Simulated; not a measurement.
How long does r²SCAN take for CeN?

The system is a crystal of composition CeN. A run at the r²SCAN level (4 atoms, 10×10×6 k mesh) took 48 s, on 2 threads of an Arm Neoverse V2. Every run below took under a minute.

Cell: 4 atoms, space group P6_3/mmc, edges of 3.524, 3.524 and 6.052 Å, angles of 90°, 90° and 120°, 16.27 Å³ per atom. Single points with forces and stress, computed with an electronic-structure code. Settings: a 10×10×6 k mesh. Each run used 2 threads of an Arm Neoverse V2.

Method  Basis        Gap (eV)  Pressure (GPa)  Net moment (μB)  Wall time  Notes
PBE     PAW, 420 eV  none      −0.9            –                3.4 s      no spin polarisation
r²SCAN  PAW, 500 eV  none      3.7             1.83             48 s       spin-polarised; also populations and fields on a grid

No ratio is drawn from the two times, since the runs differ in settings.

The r²SCAN run was launched with:
    dft run input.yaml --threads 2 --pin off --max-ram 2662MiB --backend cpu --events-out ev --progress --plain --runs-dir out

Each time is the wall time of a single run on a host shared with other jobs, which makes it rough. The program was a development build of December 2026, and later builds may differ in speed. With spin, its times can include a search for a lower state. Some runs may not have reached the lowest state. The results hold for the settings shown, and need not be converged.
